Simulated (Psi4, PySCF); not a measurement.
CBrCl: results and run times by method

CBrCl (SMILES Cl[C]Br) has 3 atoms, and is taken here as neutral and with spin multiplicity 3, which need not be its ground state.

Neighbour distances: C–Br 1.82 Å, C–Cl 1.65 Å. Single points, run with PySCF 2.14.0. Settings: STO-6G (32 functions); unrestricted. Each run used 1 thread of an Arm Neoverse V2.

Method   Energy (hartree)  Correlation energy (hartree)  Dipole (D)  Wall time  Notes
PBE      −3056.83784       –                             0.76        6.6 s
SVWN5    −3051.78161       –                             0.75        4.2 s
r²SCAN   −3057.60610       –                             0.65        10 s
B3LYP    −3057.49442       –                             0.73        7.2 s
M06-2X   −3057.45736       –                             0.69        11 s
PBE0     −3057.11198       –                             0.68        7.2 s
B2PLYP   −3056.94252       –                             –           7.5 s      15 frozen orbitals
MP2      −3055.33148       −0.04072                      –           1.5 s      15 frozen orbitals
CISD     −3055.34446       −0.05370                      –           1.7 s      15 frozen orbitals
CCSD(T)  −3055.34652       −0.05576                      –           1.8 s      15 frozen orbitals
CCSDT    −3055.34700       −0.05624                      –           3.3 s      15 frozen orbitals

With matching settings and hardware, PBE0 took about 1.1 times as long as PBE, B2PLYP about 1.1 times and CCSDT about 0.50 times. A ratio under one can come from fewer iterations or a quieter host. No ratio to PBE is drawn for MP2, CISD or CCSD(T), because of a very short run. CCSDT lies 0.48 millihartree below CCSD(T).

The geometry is the same as above. Single points, run with Psi4 1.11. Settings: unrestricted.

Method      Basis                        Energy (hartree)  Correlation energy (hartree)  Dipole (D)  Notes
PBE0        def2-SVP (64 functions)      −3071.34440       –                             0.56        also forces
DSD-PBEP86  cc-pVTZ (107 functions)      −3071.14764       –                             –           15 frozen orbitals; density fitting for correlation
MP2         aug-pcseg-2 (155 functions)  −3070.23640       −0.51407                      –           15 frozen orbitals; density fitting; density fitting for correlation
MP3         cc-pVTZ (107 functions)      −3070.30138       −0.54478                      –           15 frozen orbitals

No ratio to PBE0/def2-SVP is drawn for DSD-PBEP86/cc-pVTZ, MP2/aug-pcseg-2 or MP3/cc-pVTZ, since the runs differ in hardware or settings.

The MP3/cc-pVTZ run was launched with:
    python run.py

Times are wall-clock times, each measured once on a host shared with other jobs, which makes it rough. The results hold for the settings shown, and need not be converged.
